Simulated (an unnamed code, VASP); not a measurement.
# How long does r²SCAN take for RhBiS?

The system is a crystal of composition RhBiS. A relaxation of cell and atoms at the r²SCAN+rVV10 level (6 atoms, 6×6×4 k mesh) took 2.8 min in the unnamed code, on 2 threads of an Arm Neoverse V1.

Starting cell: 6 atoms, space group Pmmn, edges of 3.987, 3.680 and 9.160 Å, angles of 90°, 22.40 Å³ per atom. Relaxation of cell and atoms, computed with the unnamed code. Settings: plane waves to 500 eV with PAW; a 6×6×4 k mesh; no spin polarisation. r²SCAN+rVV10 took 2.8 min on 2 threads of an Arm Neoverse V1. Result: relaxed volume 23.15 Å³/atom, no gap.

The cell is the same as at the start above. Single point with forces and stress, run with VASP 6.6.1. Settings: plane waves to 500 eV with PAW (Bi_d, Rh_pv, S); a 6×6×4 k mesh; no spin polarisation; PBEsol. Result: no gap, pressure 0.0 GPa, largest force 0.023 eV/Å.

The r²SCAN+rVV10 run was launched with `dft run input.yaml --threads 2 --pin off --max-ram 2211MiB --backend cpu --events-out ev --progress --plain --runs-dir out`.

Times are wall-clock times, each measured once on a host shared with other jobs, which makes it rough. The unnamed code was a development build of December 2026, and later builds may differ in speed. The results hold for the settings shown, and need not be converged.
